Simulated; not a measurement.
# What PBE and CCSD(T) cost for CH7BOSi2

CH7BOSi2 (SMILES B1C[SiH2][SiH2]O1) has 12 atoms, and is taken here as neutral and with spin multiplicity 1. A run at the CCSD(T)/def2-TZVPP level (275 basis functions) finished in 2.5 min, on 4 threads of an Arm Neoverse V2. Every run below took under five minutes.

Neighbour distances include: Si–Si 2.34 Å, Si–O 1.68 Å, Si–C 1.89 Å, B–O 1.36 Å. Single points, run with an electronic-structure code. Each run used 4 threads of an Arm Neoverse V2.

| Method | Basis | Energy (hartree) | Correlation energy (hartree) | HOMO–LUMO gap (eV) | Dipole (D) | Wall time | Notes |
| --- | --- | --- | --- | --- | --- | --- | --- |
| PBE-D4 | def2-TZVPP (275 functions) | −721.05888 | – | 5.31 | 1.10 | 2.6 s | also forces |
| r²SCAN-D4 | def2-TZVPP (275 functions) | −721.40676 | – | 5.94 | 1.15 | 4.7 s | also forces |
| PBE0-D4 | def2-TZVPP (275 functions) | −721.13361 | – | 7.44 | – | 3.0 s |  |
| ωB97M-V | def2-TZVPP (275 functions) | −721.43098 | – | 11.11 | 1.25 | 12 s | also forces |
| ωB97X-V | def2-TZVPP (275 functions) | −721.40631 | – | 11.66 | – | 8.5 s |  |
| B2PLYP | def2-TZVPP (275 functions) | −721.18016 | – | – | – | 6.0 s | 13 frozen orbitals |
| MP2 | def2-QZVPP (521 functions) | −720.34872 | −0.79656 | – | – | 24 s | 13 frozen orbitals |
| CCSD(T) | def2-TZVPP (275 functions) | −720.35536 | −0.82791 | – | – | 2.5 min | 13 frozen orbitals |

With matching settings and hardware, r²SCAN-D4/def2-TZVPP took about 1.8 times as long as PBE-D4/def2-TZVPP, and ωB97M-V/def2-TZVPP about 4.6 times. No ratio to PBE-D4/def2-TZVPP is drawn for the other higher levels, since the runs differ in settings.

The CCSD(T)/def2-TZVPP run was launched with `dft run in.yaml --threads 4 --pin off --events-out ev --progress --plain --max-ram 10444MiB`.

Times are wall-clock times, each measured once on a shared host, where other jobs can slow it. The program was a development build of December 2026, and later builds may differ in speed. Unless noted, its times include a search for a lower state from other starts. The results hold for the settings shown, and need not be converged.
